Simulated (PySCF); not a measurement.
# C7H9FO at 2 levels of theory: results, times and hardware

C7H9FO (SMILES CC(F)Cc1ccco1) has 18 atoms, and is taken here as neutral and with spin multiplicity 1. A run at the PBE0/def2-SVP level (171 basis functions) needed 12 s in PySCF, on 1 thread of an Arm Neoverse V1. Every run below took under a minute.

Neighbour distances: C–F 1.38 Å, C–O 1.34 to 1.35 Å, C–C 1.36 to 1.53 Å, C–H 1.07 to 1.10 Å. Single point, run with PySCF 2.14.0 (with in-house routines). Settings: def2-SVP (171 functions); density fitting; continuum solvent, tetrahydrofuran. PBE0 took 12 s on 1 thread of an Arm Neoverse V1. Result: energy −446.38825 hartree, HOMO–LUMO gap 6.84 eV, dipole 2.48 D.

The geometry is the same as above. NMR calculation, computed with PySCF 2.14.0 (with in-house routines). Settings: pcSseg-1 (198 functions); density fitting; continuum solvent, tetrahydrofuran. KT2 took 24 s on 1 thread of an Arm Neoverse V1. Result: mean C shielding 90.8 ppm, mean H shielding 27.57 ppm, HOMO–LUMO gap 4.77 eV.

Times are wall-clock times, each measured once on a host shared with other jobs, which makes it rough. The results hold for the settings shown, and need not be converged.
